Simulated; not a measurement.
Timings for C2H5NOSSi: BLYP, CCSD(T) and more

C2H5NOSSi (SMILES C#C[Si](N)(O)S) has 11 atoms, and is taken here as neutral and with spin multiplicity 1. A run at the CCSD(T)/def2-TZVPP level (278 basis functions) finished in 4.9 min, on 4 threads of an Arm Neoverse V1. Every run below took under ten minutes.

Neighbour distances include: Si–S 2.13 Å, Si–O 1.64 Å, Si–N 1.69 Å, Si–C 1.83 Å. Single points, computed with an electronic-structure code. Each run used 4 threads of an Arm Neoverse V1.

Method        Basis                       Energy (hartree)  Correlation energy (hartree)  HOMO–LUMO gap (eV)  Dipole (D)  Wall time  Notes
BLYP-D4       def2-TZVPP (278 functions)  −897.02153        –                             5.03                –           3.0 s
revPBE-D4     def2-TZVPP (278 functions)  −896.88999        –                             5.09                –           2.7 s
B97M-V        def2-TZVPP (278 functions)  −896.86058        –                             5.70                –           13 s
r²SCAN-D4     def2-TZVPP (278 functions)  −896.90063        –                             5.57                1.50        6.5 s      also forces
CAM-B3LYP-D4  def2-TZVPP (278 functions)  −896.99978        –                             9.68                –           5.0 s
HSE06-D4      def2-TZVPP (278 functions)  −896.54452        –                             6.46                –           4.7 s
PBE0-D4       def2-TZVPP (278 functions)  −896.56944        –                             7.24                –           4.3 s
B2PLYP        def2-TZVPP (278 functions)  −896.66355        –                             –                   –           8.5 s      14 frozen orbitals
MP2           def2-QZVPP (518 functions)  −895.77074        −1.12324                      –                   –           32 s       14 frozen orbitals
RPA@PBE       def2-TZVPP (278 functions)  −896.21559        −1.66561                      –                   –           9.0 s      14 frozen orbitals
CCSD(T)       def2-TZVPP (278 functions)  −895.74602        −1.12858                      –                   –           4.9 min    14 frozen orbitals

At the same numerical settings on the same kind of machine, B2PLYP/def2-TZVPP took about 2.9 times as long as BLYP-D4/def2-TZVPP, RPA@PBE/def2-TZVPP about 3.0 times and CCSD(T)/def2-TZVPP about 100 times. No ratio to BLYP-D4/def2-TZVPP is drawn for r²SCAN-D4/def2-TZVPP or MP2/def2-QZVPP, since the runs differ in settings.

The CCSD(T)/def2-TZVPP run was launched with:
    dft run in.yaml --threads 4 --pin off --events-out ev --progress --plain --max-ram 10444MiB

Each time is the wall time of a single run on a host shared with other jobs, which makes it rough. The times of the program are those of a development build of December 2026. Unless noted, its times include a search for a lower state from other starts. Results belong to these settings; their convergence is not shown here.
